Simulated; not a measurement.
# How long does r²SCAN take for Zr2Ta3O2?

The system is a crystal of composition Zr2Ta3O2. A run at the r²SCAN level (7 atoms, 12×12×12 k mesh) took 1.9 min, on 1 thread of an Intel Xeon at 2.7 GHz. Every run below took under five minutes.

Cell: 7 atoms, space group I4/mmm, edges of 10.020 Å, angles of 160°, 160° and 28.5°, 16.83 Å³ per atom. Single points with forces and stress, computed with an electronic-structure code. Settings: a 12×12×12 k mesh; no spin polarisation. Each run used 1 thread of an Intel Xeon at 2.7 GHz.

| Method | Basis | Gap (eV) | Pressure (GPa) | Largest force (eV/Å) | Wall time | Notes |
| --- | --- | --- | --- | --- | --- | --- |
| PBE | PAW, 420 eV | none | 0.0 | 0.000 | 4.0 min | also bands on a path, DOS, Bader charges, populations and fields on a grid |
| r²SCAN | PAW, 500 eV | none | −2.0 | 0.294 | 1.9 min |  |

No cost ratio is given, since the runs differ in settings.

The r²SCAN run was launched with `dft run input.yaml --threads 1 --pin off --max-ram 2560MiB --backend cpu --events-out ev --progress --plain --runs-dir out`.

Times are wall-clock times, each measured once on a host shared with other jobs, which makes it rough. The program was a development build of December 2026, and later builds may differ in speed. The results hold for the settings shown, and need not be converged.
